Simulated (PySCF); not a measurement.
# Timings for C6H15ClSSi: KT3 and CAM-B3LYP

C6H15ClSSi (SMILES CCCCS[Si](C)(C)Cl) has 24 atoms, and is taken here as neutral and with spin multiplicity 1. An NMR calculation at the CAM-B3LYP/6-31G* level (168 basis functions) took 39 s in PySCF, on 1 thread of an Arm Neoverse V2.

Neighbour distances include: Si–Cl 2.04 Å, Si–S 2.17 Å, C–S 1.83 Å, Si–C 1.90 Å. NMR calculations, run with PySCF 2.14.0 (with in-house routines). Settings: 6-31G* (168 functions); density fitting. Each run used 1 thread of an Arm Neoverse V2.

| Method | Mean C shielding (ppm) | Mean H shielding (ppm) | HOMO–LUMO gap (eV) | Wall time | Notes |
| --- | --- | --- | --- | --- | --- |
| KT3 | 170.5 | 31.39 | 4.97 | 48 s |  |
| CAM-B3LYP | 173.7 | 31.33 | 9.52 | 39 s | also field gradients |

No cost ratio is given, since the runs differ in settings.

Each time is the wall time of a single run on a shared host, where other jobs can slow it. Results belong to these settings; their convergence is not shown here.
